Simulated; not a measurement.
# AlPH6: results and run times by method

AlPH6 has 8 atoms, and is taken here with a charge of −1 and with spin multiplicity 2. A run at the CCSD(T)/def2-TZVPD level (140 basis functions) needed 14 s, on 4 threads of an Arm Neoverse V2, building on an earlier run. Every run below took under a minute.

Neighbour distances: Al–P 2.51 Å, P–H 1.42 Å, Al–H 1.61 Å. Single points, run with an electronic-structure code. Settings: unrestricted. Each run used 4 threads of an Arm Neoverse V2.
- PBE-D4 (def2-TZVPD, 140 functions; no search from other starts; started from an earlier run): 1.9 s; energy −587.04671 hartree
- r²SCAN-D4 (def2-TZVPD, 140 functions; no search from other starts; started from an earlier run): 3.7 s; energy −587.29184 hartree
- PBE0-D4 (def2-TZVPD, 140 functions): 3.4 s; energy −587.10193 hartree
- PBE-QIDH (STO-3G, 24 functions; 10 frozen orbitals; no search from other starts; also forces): 2.8 s; energy −579.73469 hartree
- CCSD(T) (def2-TZVPD, 140 functions; 10 frozen orbitals; no search from other starts; started from an earlier run): 14 s; energy −586.42726 hartree, correlation energy −0.33664 hartree

No ratio to PBE-D4/def2-TZVPD is drawn for the higher levels, because of different settings or a start from an earlier run. The highest filled level lies above zero in at least one run, where the extra charge is then held only by the finite basis.

The CCSD(T)/def2-TZVPD run was launched with `dft run in.yaml --threads 4 --pin off --events-out ev --progress --plain --max-ram 3916MiB`.

Times are wall-clock times, each measured once on a shared host, where other jobs can slow it. The times of the program are those of a development build of December 2026. Unless noted, its times include a search for a lower state from other starts. The results hold for the settings shown, and need not be converged.
